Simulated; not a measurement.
# ZrClF3 at 5 levels of theory: results, times and hardware

ZrClF3 has 5 atoms, and is taken here as neutral and with spin multiplicity 3, which need not be its ground state. A run at the CCSD(T)/def2-SVP level (91 basis functions) needed 51 s, on 2 threads of an Arm Neoverse V2. Every run below took under a minute.

Neighbour distances: Zr–Cl 2.35 Å, Zr–F 1.90 Å. Single points, computed with an electronic-structure code. Settings: def2-TZVP (170 functions); unrestricted; no search from other starts; core potential. Each one ran with 4 threads of an Arm Neoverse V1.

| Method | Energy (hartree) | Wall time | Notes |
| --- | --- | --- | --- |
| PBE-D4 | −806.58887 | 8.5 s | started from an earlier run |
| r²SCAN-D4 | −806.90788 | 19 s | started from an earlier run |
| PBE0-D4 | −806.58253 | 13 s |  |

No ratio to PBE-D4 is drawn for r²SCAN-D4 or PBE0-D4, because of different settings or a start from an earlier run.

Another geometry was used too. Neighbour distances: Zr–Cl 2.61 Å, Zr–F 1.90 to 2.05 Å. Single points, computed with an electronic-structure code. Settings: unrestricted; core potential. Hardware for each run: 2 threads of an Arm Neoverse V2.

| Method | Basis | Energy (hartree) | Correlation energy (hartree) | Wall time | Notes |
| --- | --- | --- | --- | --- | --- |
| MP2 | def2-TZVPP (191 functions) | −805.93088 | −1.24791 | 17 s | 8 frozen orbitals |
| CCSD(T) | def2-SVP (91 functions) | −805.07817 | −0.94242 | 51 s | 8 frozen orbitals |

No cost ratio is given, since the runs differ in settings.

The CCSD(T)/def2-SVP run was launched with `dft run input.yaml --threads 2 --pin off --max-ram 5220MiB --events-out events.jsonl --progress --plain --runs-dir runs`.

Each time is the wall time of a single run on a host shared with other jobs, which makes it rough. The times of the program are those of a development build of December 2026. Unless noted, its times include a search for a lower state from other starts. The results hold for the settings shown, and need not be converged.
